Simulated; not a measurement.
# How long does PBE0 take for Li4F4?

Li4F4 has 8 atoms, and is taken here with a charge of +1 and with spin multiplicity 2. A run at the PBE0-D4/def2-TZVP level (180 basis functions) took 10 s, on 4 threads of an Arm Neoverse V1, building on an earlier run. Every run below took under a minute.

Neighbour distances: Li–F 1.69 Å, Li–Li 3.04 Å. Single points, run with an electronic-structure code. Settings: def2-TZVP (180 functions); unrestricted; no search from other starts; started from an earlier run. Each one ran with 4 threads of an Arm Neoverse V1.

| Method | Energy (hartree) | Wall time |
| --- | --- | --- |
| PBE-D4 | −429.27474 | 7.0 s |
| r²SCAN-D4 | −429.54743 | 16 s |
| PBE0-D4 | −429.24723 | 10 s |

No ratio to PBE-D4 is drawn for r²SCAN-D4 or PBE0-D4, because of a start from an earlier run.

The PBE0-D4 run was launched with `dft run in.yaml --threads 4 --pin off --events-out ev --progress --plain --max-ram 3916MiB`.

Times are wall-clock times, each measured once on a shared host, where other jobs can slow it. The program was a development build of December 2026, and later builds may differ in speed. The results hold for the settings shown, and need not be converged.
